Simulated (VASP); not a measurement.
# AuS: results and run times by method

The system is a crystal of composition AuS. A run at the r²SCAN level (2 atoms, 12×12×12 k mesh) needed 78 s in VASP, with 1 MPI rank on an Intel Xeon Platinum 8481C (Sapphire Rapids).

Cell: 2 atoms, space group Fm-3m, edges of 3.722 Å, angles of 60°, 18.23 Å³ per atom. Single points, run with VASP 6.6.1. Settings: a 12×12×12 k mesh; no spin polarisation.
- PBE (plane waves to 500 eV with PAW (Au, S)): 21 s with 1 MPI rank on an Intel Xeon; no gap, pressure −0.2 GPa
- PBEsol (plane waves to 500 eV with PAW (Au, S)): 25 s with 1 MPI rank on an Intel Xeon; no gap, pressure −5.8 GPa
- r²SCAN (plane waves to 550 eV with PAW (Au, S)): 78 s with 1 MPI rank on an Intel Xeon Platinum 8481C (Sapphire Rapids); no gap, pressure −2.1 GPa

No ratio to PBE is drawn for r²SCAN, since the runs differ in hardware and settings. The time of r²SCAN includes a first step with PBE, which took 17 s.

Each step of the r²SCAN run was launched with `mpirun -np 1 vasp_std > vasp.out`.

Times are wall-clock times, each measured once on a host shared with other jobs, which makes it rough. The results hold for the settings shown, and need not be converged.
